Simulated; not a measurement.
Timings for GaSi2HCl: r²SCAN and PBE0

GaSi2HCl has 5 atoms, and is taken here with a charge of −1 and with spin multiplicity 3, which need not be its ground state. A run at the PBE0/def2-TZVPD level (195 basis functions) finished in 27 s, on 2 threads of an Arm Neoverse V2. Every run below took under a minute.

Neighbour distances: Ga–Cl 2.28 Å, Ga–Si 2.47 to 2.52 Å, Si–Si 2.17 Å, Ga–H 1.58 Å. Single point, run with an electronic-structure code. Settings: def2-TZVPD (195 functions); unrestricted. PBE0 took 27 s on 2 threads of an Arm Neoverse V2. Result: energy −2964.04772 hartree.

Another geometry was used too. Neighbour distances: Ga–Cl 2.28 Å, Ga–Si 2.46 to 2.51 Å, Si–Si 2.18 Å, Ga–H 1.58 Å. Single point, computed with an electronic-structure code. Settings: def2-SVPD (121 functions); unrestricted; no search from other starts. r²SCAN-D4 took 7.8 s on 2 threads of an Arm Neoverse V2. Result: energy −2964.02020 hartree.

The highest filled level lies above zero in at least one run, where the extra charge is then held only by the finite basis.

The PBE0/def2-TZVPD run was launched with:
    dft run input.yaml --threads 2 --pin off --max-ram 4350MiB --events-out events.jsonl --progress --plain --runs-dir runs

Each time is the wall time of a single run on a host shared with other jobs, which makes it rough. The program was a development build of December 2026, and later builds may differ in speed. Unless noted, its times include a search for a lower state from other starts. Results belong to these settings; their convergence is not shown here.
